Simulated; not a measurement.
The cost of calculations on GaGeNH5Cl

GaGeNH5Cl has 9 atoms, and is taken here as neutral and with spin multiplicity 1. A run at the r²SCAN-D4/def2-SVP level (121 basis functions) took 1.9 s, on 2 threads of an Intel Xeon 6975P-C (Granite Rapids). Every run below took under ten seconds.

Neighbour distances include: Ga–Ge 2.84 Å, Ga–Cl 2.08 Å, Ge–N 1.79 Å, Ga–H 1.55 to 1.80 Å. Single points, computed with an electronic-structure code. Hardware for each run: 2 threads of an Intel Xeon 6975P-C (Granite Rapids).

Method     Basis                     Energy (hartree)  HOMO–LUMO gap (eV)  Wall time  Notes
r²SCAN-D4  def2-SVP (121 functions)  −4519.09220       4.32                1.9 s      no search from other starts
HF         STO-3G (55 functions)     −4463.87477       –                   0.40 s

No cost ratio is given, since the runs differ in settings.

The r²SCAN-D4/def2-SVP run was launched with:
    dft run input.yaml --threads 2 --pin off --max-ram 4350MiB --events-out events.jsonl --progress --plain --runs-dir runs

Each time is the wall time of a single run on a shared host, where other jobs can slow it. The program was a development build of December 2026, and later builds may differ in speed. Unless noted, its times include a search for a lower state from other starts. Results belong to these settings; their convergence is not shown here.
